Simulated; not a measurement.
# How long does MP2 take for C48H24S12?

C48H24S12 (SMILES c1cc2sc1-c1ccc(s1)-c1ccc(s1)-c1ccc(s1)-c1ccc(s1)-c1ccc(s1)-c1ccc(s1)-c1ccc(s1)-c1ccc(s1)-c1ccc(s1)-c1ccc(s1)-c1ccc-2s1) has 84 atoms, and is taken here as neutral and with spin multiplicity 1. A run at the MP2/def2-SVP level (1008 basis functions) finished in 50 s, on one NVIDIA H100 GPU and 11 threads of an AMD EPYC 7R13 (Zen 3), building on an earlier run. Every run below took under a minute.

Neighbour distances: C–S 1.75 Å, C–C 1.40 to 1.44 Å, C–H 1.10 Å. Single points, computed with an electronic-structure code. Settings: no search from other starts. Each one ran with one NVIDIA H100 GPU and 11 threads of an AMD EPYC 7R13 (Zen 3).

| Method | Basis | Energy (hartree) | Correlation energy (hartree) | HOMO–LUMO gap (eV) | Dipole (D) | Wall time | Notes |
| --- | --- | --- | --- | --- | --- | --- | --- |
| PBE-D4 | def2-TZVP (2076 functions) | −6618.54593 | – | 0.91 | – | 19 s | density fitting; started from an earlier run |
| revPBE-D4 | def2-TZVP (2076 functions) | −6621.81902 | – | 0.91 | 0.04 | 27 s | density fitting; started from an earlier run; also forces |
| r²SCAN-D4 | def2-TZVP (2076 functions) | −6621.41041 | – | 0.98 | – | 22 s | density fitting; started from an earlier run |
| HF | 6-31G (636 functions) | −6600.40077 | – | 6.01 | – | 9.0 s | density fitting |
| B3LYP-D4 | 6-31G (636 functions) | −6621.14908 | – | 1.81 | – | 12 s | density fitting |
| PBE0-D4 | def2-TZVP (2076 functions) | −6618.97905 | – | 1.99 | 0.05 | 31 s | density fitting; started from an earlier run; also forces |
| MP2 | def2-SVP (1008 functions) | −6606.80224 | −7.88019 | – | – | 50 s | 108 frozen orbitals; started from an earlier run |

No ratio to PBE-D4/def2-TZVP is drawn for the higher levels, because of different settings or a start from an earlier run.

The MP2/def2-SVP run was launched with `dft run in.yaml --threads 11 --pin off --events-out ev --progress --plain --max-ram 174080MiB --backend cuda --devices 0, --max-vram 75GiB`.

Times are wall-clock times, each measured once on a shared host, where other jobs can slow it. The program was a development build of December 2026, and later builds may differ in speed. Results belong to these settings; their convergence is not shown here.
